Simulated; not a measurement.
The cost of calculations on CH3F2Ga

CH3F2Ga (SMILES F[CH](F)[GaH2]) has 7 atoms, and is taken here as neutral and with spin multiplicity 1. A run at the CCSD(T)/def2-TZVPP level (183 basis functions) took 79 s, on 2 threads of an Arm Neoverse V2. Every run below took under five minutes.

Neighbour distances: Ga–C 2.03 Å, C–F 1.37 to 1.38 Å, Ga–H 1.56 to 1.57 Å, C–H 1.10 Å. Single points, computed with an electronic-structure code. Hardware for each run: 2 threads of an Arm Neoverse V2.

Method     Basis                       Energy (hartree)  Correlation energy (hartree)  HOMO–LUMO gap (eV)  Dipole (D)  Wall time  Notes
LDA        def2-TZVPP (183 functions)  −2159.84644       –                             3.43                –           1.1 s
revPBE-D4  def2-TZVPP (183 functions)  −2164.30897       –                             3.64                –           1.8 s
B97M-V     def2-TZVPP (183 functions)  −2164.07472       –                             4.01                –           8.5 s
r²SCAN-D4  def2-TZVPP (183 functions)  −2164.39942       –                             4.13                1.79        4.2 s      also forces
HSE06-D4   def2-TZVPP (183 functions)  −2164.01553       –                             5.04                –           2.8 s
LC-ωPBE    def2-TZVPP (183 functions)  −2164.13614       –                             10.67               –           2.3 s
PBE0-D4    def2-TZVPP (183 functions)  −2164.02663       –                             5.81                –           2.5 s
B2PLYP     def2-TZVPP (183 functions)  −2164.00774       –                             –                   –           4.2 s      12 frozen orbitals
MP2        def2-QZVPP (350 functions)  −2163.05608       −1.20047                      –                   –           15 s       12 frozen orbitals
RPA@PBE    def2-TZVPP (183 functions)  −2163.11934       −1.38561                      –                   –           3.8 s      12 frozen orbitals
CCSD(T)    def2-TZVPP (183 functions)  −2162.74212       −0.93766                      –                   –           79 s       12 frozen orbitals

On like hardware and at like settings, B2PLYP/def2-TZVPP took about 3.8 times as long as LDA/def2-TZVPP, RPA@PBE/def2-TZVPP about 3.5 times and CCSD(T)/def2-TZVPP about 72 times. No ratio to LDA/def2-TZVPP is drawn for r²SCAN-D4/def2-TZVPP or MP2/def2-QZVPP, since the runs differ in settings.

The CCSD(T)/def2-TZVPP run was launched with:
    dft run in.yaml --threads 2 --pin off --events-out ev --progress --plain --max-ram 4352MiB

Each time is the wall time of a single run on a shared host, where other jobs can slow it. The times of the program are those of a development build of December 2026. Unless noted, its times include a search for a lower state from other starts. The results hold for the settings shown, and need not be converged.
